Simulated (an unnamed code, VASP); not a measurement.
# Ca31S32 at 2 levels of theory: results, times and hardware

The system is a supercell of composition Ca31S32 with a charge of −2 per cell. A run at the HSE06 level (63 atoms, 1×1×1 shifted k mesh) finished in 19 s in the unnamed code, on one NVIDIA GB200 GPU and 8 threads of an Arm Neoverse V2.

Cell: 63 atoms, edges of 11.266 Å, angles of 90°, 22.70 Å³ per atom. Single point with forces, populations and analysis of states, computed with the unnamed code. Settings: plane waves to 420 eV with PAW; a 1×1×1 shifted k mesh; no spin polarisation; symmetry off. HSE06 took 19 s on one NVIDIA GB200 GPU and 8 threads of an Arm Neoverse V2. Result: gap 3.82 eV, largest force 0.029 eV/Å.

The cell is the same as above. Single point with forces, stress and fields on a grid, run with VASP 6.6.1. Settings: plane waves to 520 eV with PAW (Ca_sv, S); a 1×1×1 shifted k mesh; no spin polarisation; symmetry off; PBEsol, with 4 MPI ranks on an Intel Xeon Platinum 8124M (Skylake/Cascade Lake). Result: largest force 0.013 eV/Å.

The HSE06 run was launched with `dft run in.yaml --threads 8 --pin off --max-ram 118750MiB --runs-dir r --events-out ev --progress --plain --backend cuda --devices 0, --max-vram 170GiB`.

Times are wall-clock times, each measured once on a shared host, where other jobs can slow it. Other jobs may have used the GPU too. The times of the unnamed code are those of a development build of December 2026. Gaps lie between the cell's highest filled and lowest empty level on the k mesh. Results belong to these settings; their convergence is not shown here.
